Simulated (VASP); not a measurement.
# How long does r²SCAN take for InSb3?

The system is a crystal of composition InSb3. A run at the r²SCAN level (4 atoms, 14×14×14 k mesh) took 27 min in VASP, with 1 MPI rank on an Intel Xeon.

Cell: 4 atoms, space group I4/mmm, edges of 6.372 Å, angles of 138.6°, 138.6° and 60°, 28.02 Å³ per atom. Single points with forces and stress, run with VASP 6.6.1. Settings: plane waves to 520 eV with PAW (In_d, Sb); a 14×14×14 k mesh; no spin polarisation.
- PBE (also fields on a grid): 27 min with 1 MPI rank on an AMD EPYC 7R13 (Zen 3); no gap, pressure −0.1 GPa
- r²SCAN: 27 min with 1 MPI rank on an Intel Xeon; no gap, pressure −0.8 GPa

No ratio is drawn from the two times, since the runs differ in hardware and settings. The time of r²SCAN includes a first step with PBE, which took 6.0 min.

Each step of the r²SCAN run was launched with `mpirun -np 1 vasp_std > vasp.out`.

Times are wall-clock times, each measured once on a host shared with other jobs, which makes it rough. The results hold for the settings shown, and need not be converged.
